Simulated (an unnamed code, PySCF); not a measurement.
# What PBE and CCSD(T) cost for C3H5BClF

C3H5BClF (SMILES BC1C(F)C1Cl) has 11 atoms, and is taken here as neutral and with spin multiplicity 1. A run at the CCSD(T)/cc-pVDZ level (113 basis functions) took 2.5 min in PySCF, on 1 thread of an Arm Neoverse V2.

Neighbour distances include: C–Cl 1.75 Å, C–F 1.35 Å, C–C 1.48 to 1.53 Å, B–C 1.55 Å. Single points, run with PySCF 2.14.0. Each one ran with 1 thread of an Arm Neoverse V2.

| Method | Basis | Energy (hartree) | Correlation energy (hartree) | HOMO–LUMO gap (eV) | Dipole (D) | Wall time | Notes |
| --- | --- | --- | --- | --- | --- | --- | --- |
| PBE | 6-311G** (146 functions) | −701.74004 | – | 4.06 | 2.81 | 84 s | also forces |
| HF | def2-SVP (113 functions) | −699.73886 | – | 13.28 | 3.07 | 11 s | also forces |
| B3LYP | 6-311G** (146 functions) | −702.24465 | – | 5.96 | 2.89 | 85 s | also forces |
| PBE0 | def2-SVP (113 functions) | −701.40376 | – | 6.35 | 2.75 | 56 s | also forces |
| CCSD(T) | cc-pVDZ (113 functions) | −700.96991 | −0.88296 | – | – | 2.5 min | 10 frozen orbitals |

On like hardware and at like settings, B3LYP/6-311G** took about as long as PBE/6-311G**. No ratio to PBE/6-311G** is drawn for PBE0/def2-SVP or CCSD(T)/cc-pVDZ, since the runs differ in settings.

Neighbour distances include: C–Cl 1.75 Å, C–F 1.35 Å, C–C 1.48 to 1.53 Å, B–C 1.55 Å. Single point, computed with the unnamed code. Settings: def2-SVP (113 functions); no search from other starts. r²SCAN-D4 result: energy −701.66317 hartree.

The CCSD(T)/cc-pVDZ run was launched with `OMP_NUM_THREADS=1 python calc.py`.

Each time is the wall time of a single run on a host shared with other jobs, which makes it rough. The unnamed code was a development build of December 2026. The results hold for the settings shown, and need not be converged.
